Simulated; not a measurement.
# What PBEsol and r²SCAN cost for K3GaF6

The system is a crystal of composition K3GaF6. A relaxation of cell and atoms at the r²SCAN+rVV10 level (10 atoms, 4×4×4 k mesh) took 2.0 min, on 4 threads of an Intel Xeon at 2.5 GHz (Skylake/Cascade Lake). Every run below took under five minutes.

Starting cell: 10 atoms, space group R-3, edges of 6.031 Å, angles of 62.2°, 16.26 Å³ per atom. Relaxation of cell and atoms, computed with an electronic-structure code. Settings: plane waves to 500 eV with PAW; a 4×4×4 k mesh; no spin polarisation. r²SCAN+rVV10 took 2.0 min on 4 threads of an Intel Xeon at 2.5 GHz (Skylake/Cascade Lake). Result: relaxed volume 15.82 Å³/atom, gap 7.09 eV.

Starting cell: 10 atoms, space group R3, edges of 6.384 Å, angles of 55.5°, 16.45 Å³ per atom. Relaxation of cell and atoms, run with an electronic-structure code. Settings: plane waves to 420 eV with PAW; a 4×4×4 k mesh; no spin polarisation. PBEsol took 2.0 min on 4 threads of an Intel Xeon at 2.5 GHz (Skylake/Cascade Lake). Result: relaxed volume 16.26 Å³/atom, gap 6.12 eV.

The r²SCAN+rVV10 run was launched with `dft run input.yaml --threads 4 --pin off --max-ram 4608MiB --backend cpu --events-out ev --progress --plain --runs-dir out`.

Times are wall-clock times, each measured once on a shared host, where other jobs can slow it. The program was a development build of December 2026, and later builds may differ in speed. Gaps are read on the k mesh, which can miss the band edges. Results belong to these settings; their convergence is not shown here.
